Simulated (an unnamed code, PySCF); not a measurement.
# How long does M06-2X take for C3H9Si?

C3H9Si (SMILES [CH2]C(C)[SiH3]) has 13 atoms, and is taken here as neutral and with spin multiplicity 2. A run at the M06-2X/def2-TZVP level (184 basis functions) needed 59 s in PySCF, on 1 thread of an Arm Neoverse N1.

Neighbour distances: Si–C 1.94 Å, C–C 1.45 to 1.52 Å, Si–H 1.46 to 1.47 Å, C–H 1.07 to 1.09 Å. Single points, run with the unnamed code. Settings: unrestricted. Each one ran with 2 threads of an Arm Neoverse V2.

| Method | Basis | Energy (hartree) | Notes |
| --- | --- | --- | --- |
| r²SCAN-D4 | def2-SVP (105 functions) | −408.87568 | no search from other starts |
| HF | STO-3G (33 functions) | −403.01202 |  |

Another geometry was used too. Neighbour distances: Si–C 1.91 Å, C–C 1.48 to 1.53 Å, Si–H 1.49 to 1.50 Å, C–H 1.09 to 1.11 Å. Single point, computed with PySCF 2.14.0 (with in-house routines). Settings: def2-TZVP (184 functions); unrestricted; density fitting. M06-2X took 59 s on 1 thread of an Arm Neoverse N1. Result: energy −409.11850 hartree, dipole 0.52 D.

The r²SCAN-D4/def2-SVP run was launched with `dft run input.yaml --threads 2 --pin off --max-ram 4350MiB --events-out events.jsonl --progress --plain --runs-dir runs`.

Times are wall-clock times, each measured once on a shared host, where other jobs can slow it. Results belong to these settings; their convergence is not shown here.
